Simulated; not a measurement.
# Timings for C4H5BFN: r²SCAN, CCSD(T) and more

C4H5BFN (SMILES Bc1cc(F)c[nH]1) has 12 atoms, and is taken here as neutral and with spin multiplicity 1. A run at the CCSD(T)/def2-SVP level (123 basis functions) needed 42 s, on 2 threads of an Intel Xeon at 2.5 GHz (Skylake/Cascade Lake).

Neighbour distances include: C–F 1.33 Å, C–N 1.35 to 1.39 Å, C–C 1.40 to 1.41 Å, B–C 1.51 Å. Single points, computed with an electronic-structure code. Each one ran with 2 threads of an Intel Xeon at 2.5 GHz (Skylake/Cascade Lake).

| Method | Basis | Energy (hartree) | Correlation energy (hartree) | Wall time | Notes |
| --- | --- | --- | --- | --- | --- |
| MP2 | def2-TZVPP (287 functions) | −334.23266 | −1.18104 | 24 s | 7 frozen orbitals |
| CCSD(T) | def2-SVP (123 functions) | −333.69459 | −1.02528 | 42 s | 7 frozen orbitals |

No cost ratio is given, since the runs differ in settings.

Another geometry was used too. Neighbour distances include: C–F 1.34 Å, C–N 1.35 to 1.38 Å, C–C 1.38 to 1.40 Å, B–C 1.52 Å. Single point, run with an electronic-structure code. Settings: def2-SVP (123 functions); no search from other starts. r²SCAN-D4 took 5.4 s on 2 threads of an Intel Xeon at 2.5 GHz (Skylake/Cascade Lake). Result: energy −334.42177 hartree, HOMO–LUMO gap 3.73 eV.

The CCSD(T)/def2-SVP run was launched with `dft run input.yaml --threads 2 --pin off --max-ram 5220MiB --events-out events.jsonl --progress --plain --runs-dir runs`.

Times are wall-clock times, each measured once on a shared host, where other jobs can slow it. The times of the program are those of a development build of December 2026. Unless noted, its times include a search for a lower state from other starts. The results hold for the settings shown, and need not be converged.
